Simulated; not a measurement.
# How long does CCSD(T) take for AlSiH6F?

AlSiH6F has 9 atoms, and is taken here as neutral and with spin multiplicity 1. A run at the CCSD(T)/def2-TZVPP level (199 basis functions) needed 42 s, on 2 threads of an Intel Xeon Platinum 8259CL (Cascade Lake). Every run below took under a minute.

Neighbour distances include: Al–Si 2.48 Å, Al–F 2.07 Å, Si–H 1.49 to 1.54 Å, Al–H 1.58 Å. Single points, computed with an electronic-structure code. Hardware for each run: 2 threads of an Intel Xeon Platinum 8259CL (Cascade Lake).

| Method | Basis | Energy (hartree) | Correlation energy (hartree) | HOMO–LUMO gap (eV) | Wall time | Notes |
| --- | --- | --- | --- | --- | --- | --- |
| BLYP-D4 | def2-TZVPP (199 functions) | −635.40648 | – | – | 2.3 s |  |
| PBE-D4 | def2-TZVPP (199 functions) | −635.02526 | – | – | 2.3 s |  |
| B97M-V | def2-TZVPP (199 functions) | −635.25229 | – | – | 7.5 s |  |
| r²SCAN-D4 | def2-TZVPP (199 functions) | −635.31764 | – | – | 3.8 s |  |
| B3LYP-D4 | def2-TZVPP (199 functions) | −635.47908 | – | – | 2.9 s |  |
| PBE0-D4 | def2-TZVPP (199 functions) | −635.08174 | – | 6.66 | 3.0 s |  |
| ωB97M-V | def2-TZVPP (199 functions) | −635.32896 | – | – | 9.5 s |  |
| B2PLYP | def2-TZVPP (199 functions) | −635.11606 | – | – | 6.0 s | 11 frozen orbitals |
| MP2 | def2-QZVPP (377 functions) | −634.38127 | −0.53844 | – | 19 s | 11 frozen orbitals |
| RPA@PBE | def2-TZVPP (199 functions) | −634.66087 | −0.88617 | – | 6.0 s | 11 frozen orbitals |
| CCSD(T) | def2-TZVPP (199 functions) | −634.37924 | −0.55746 | – | 42 s | 11 frozen orbitals |

At the same numerical settings on the same kind of machine, B2PLYP/def2-TZVPP took about 2.7 times as long as PBE-D4/def2-TZVPP, RPA@PBE/def2-TZVPP about 2.7 times and CCSD(T)/def2-TZVPP about 18 times. No ratio to PBE-D4/def2-TZVPP is drawn for MP2/def2-QZVPP, since the runs differ in settings.

The CCSD(T)/def2-TZVPP run was launched with `dft run in.yaml --threads 2 --pin off --events-out ev --progress --plain --max-ram 4352MiB`.

Times are wall-clock times, each measured once on a host shared with other jobs, which makes it rough. The program was a development build of December 2026, and later builds may differ in speed. Unless noted, its times include a search for a lower state from other starts. Results belong to these settings; their convergence is not shown here.
